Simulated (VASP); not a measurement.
# How long does r²SCAN take for RaPt3?

The system is a crystal of composition RaPt3. A run at the r²SCAN level (4 atoms, 10×10×10 k mesh) took 10 min in VASP, with 1 MPI rank on an Intel Xeon.

Cell: 4 atoms, space group I4/mmm, edges of 5.479 Å, angles of 129.1°, 129.1° and 74.9°, 24.16 Å³ per atom. Single points with forces and stress, computed with VASP 6.6.1. Settings: a 10×10×10 k mesh; no spin polarisation. Each run used 1 MPI rank on an Intel Xeon.

| Method | Basis | Gap (eV) | Pressure (GPa) | Wall time |
| --- | --- | --- | --- | --- |
| PBE | PAW (Pt, Ra_sv), 500 eV | none | −8.9 | 3.3 min |
| PBEsol | PAW (Pt, Ra_sv), 500 eV | none | −13.8 | 3.4 min |
| r²SCAN | PAW (Pt, Ra_sv), 550 eV | none | −10.2 | 10 min |

No ratio to PBE is drawn for r²SCAN, since the runs differ in settings. The time of r²SCAN includes a first step with PBE, which took 2.0 min.

Each step of the r²SCAN run was launched with `mpirun -np 1 vasp_std > vasp.out`.

Each time is the wall time of a single run on a host shared with other jobs, which makes it rough. Results belong to these settings; their convergence is not shown here.
